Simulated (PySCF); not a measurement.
# Timings for C2H9BNOSi: ωB97X-D and PBE0

C2H9BNOSi (SMILES C=C[BH-](N)O[SiH3]) has 15 atoms, and is taken here with a charge of −1 and with spin multiplicity 1. An NMR calculation at the PBE0/def2-SVPD level (199 basis functions) needed 19 s in PySCF, on 1 thread of an Arm Neoverse V2. Every run below took under a minute.

Neighbour distances include: Si–O 1.55 Å, B–O 1.53 Å, C–C 1.32 Å, B–N 1.53 Å. NMR calculations, computed with PySCF 2.14.0 (with in-house routines). Settings: density fitting. Hardware for each run: 1 thread of an Arm Neoverse V2.

| Method | Basis | Mean C shielding (ppm) | Mean H shielding (ppm) | HOMO–LUMO gap (eV) | Wall time | Notes |
| --- | --- | --- | --- | --- | --- | --- |
| PBE0 | def2-SVPD (199 functions) | 59.5 | 28.02 | 6.02 | 19 s |  |
| ωB97X-D | pcSseg-1 (154 functions) | 41.2 | 28.07 | 10.76 | 17 s | continuum solvent, tetrahydrofuran |

No cost ratio is given, since the runs differ in settings.

Each time is the wall time of a single run on a host shared with other jobs, which makes it rough. The results hold for the settings shown, and need not be converged.
